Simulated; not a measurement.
How long does CCSD(T) take for ZnI2?

ZnI2 (SMILES [I][Zn][I]) has 3 atoms, and is taken here as neutral and with spin multiplicity 1. A run at the CCSD(T)/def2-QZVPP level (264 basis functions) finished in 13 s, on one NVIDIA H100 GPU and 2 threads of an AMD EPYC 7R13 (Zen 3). Every run below took under a minute.

Neighbour distances: Zn–I 2.42 Å. Single points, run with an electronic-structure code. Settings: core potential.

Method     Basis                       Energy (hartree)  Correlation energy (hartree)  HOMO–LUMO gap (eV)  Wall time  Hardware                                            Notes
LDA        def2-TZVPP (164 functions)  −2371.21133       –                             3.87                0.90 s     2 threads, AMD EPYC 7R13 (Zen 3)
revPBE-D4  def2-TZVPP (164 functions)  −2374.89694       –                             4.04                1.4 s      2 threads, AMD EPYC 7R13 (Zen 3)
B97M-V     def2-TZVPP (164 functions)  −2374.54009       –                             4.47                4.9 s      2 threads, AMD EPYC 7R13 (Zen 3)
r²SCAN     def2-TZVPP (164 functions)  −2375.15118       –                             –                   3.8 s      2 threads, AMD EPYC 7R13 (Zen 3)                    also forces
BHLYP-D4   def2-TZVPP (164 functions)  −2374.80490       –                             7.67                3.5 s      2 threads, AMD EPYC 7R13 (Zen 3)
HSE06-D4   def2-TZVPP (164 functions)  −2374.71068       –                             5.18                3.0 s      2 threads, AMD EPYC 7R13 (Zen 3)
PBE0-D4    def2-TZVPP (164 functions)  −2374.71514       –                             5.93                2.6 s      2 threads, AMD EPYC 7R13 (Zen 3)
PBE-QIDH   def2-TZVPP (164 functions)  −2374.16139       –                             –                   4.8 s      2 threads, AMD EPYC 7R13 (Zen 3)                    17 frozen orbitals
RPA@PBE    def2-TZVPP (164 functions)  −2373.02250       −1.82035                      –                   4.2 s      2 threads, AMD EPYC 7R13 (Zen 3)                    17 frozen orbitals
CCSD(T)    def2-TZVPP (164 functions)  −2372.66539       −1.40466                      –                   5.0 s      1 × NVIDIA H100 + 2 threads, AMD EPYC 7R13 (Zen 3)  17 frozen orbitals
CCSD(T)    def2-QZVPP (264 functions)  −2373.06202       −1.75699                      –                   13 s       1 × NVIDIA H100 + 2 threads, AMD EPYC 7R13 (Zen 3)  17 frozen orbitals

On like hardware and at like settings, B97M-V/def2-TZVPP took about 3.6 times as long as revPBE-D4/def2-TZVPP, PBE0-D4/def2-TZVPP about 1.9 times and PBE-QIDH/def2-TZVPP about 3.6 times. No ratio to revPBE-D4/def2-TZVPP is drawn for some of the others, because of different hardware or settings or possibly different loads on the hosts.

Another geometry was used too. Neighbour distances: Zn–I 2.41 Å. Single points, computed with an electronic-structure code. Settings: def2-TZVP (148 functions); no search from other starts; core potential; started from an earlier run. Each one ran with 4 threads of an Arm Neoverse V1.

Method  Energy (hartree)  Correlation energy (hartree)  HOMO–LUMO gap (eV)  Wall time  Notes
PBE-D4  −2374.64195       –                             4.04                1.2 s
MP2     −2372.65399       −1.39394                      –                   2.0 s      17 frozen orbitals

No ratio is drawn from the two times, because of a start from an earlier run.

Neighbour distances at the start: Zn–I 2.45 Å. Geometry optimisations, computed with an electronic-structure code. Settings: def2-TZVP (148 functions); core potential.

Method     Energy (hartree)  HOMO–LUMO gap (eV)  Wall time  Hardware                          Notes
r²SCAN-D4  −2375.15173       4.60                6.5 s      4 threads, Arm Neoverse V1        no search from other starts
PBE0-D4    −2374.71498       –                   16 s       2 threads, AMD EPYC 7R13 (Zen 3)

No cost ratio is given, since the runs differ in hardware and settings.

The CCSD(T)/def2-QZVPP run was launched with:
    dft run in.yaml --threads 2 --pin off --events-out ev --progress --plain --max-ram 31744MiB --backend cuda --devices 0, --max-vram 18GiB

Times are wall-clock times, each measured once on a host shared with other jobs, which makes it rough. Other jobs may have used the GPU too. The program was a development build of December 2026, and later builds may differ in speed. Unless noted, its times include a search for a lower state from other starts. The results hold for the settings shown, and need not be converged.
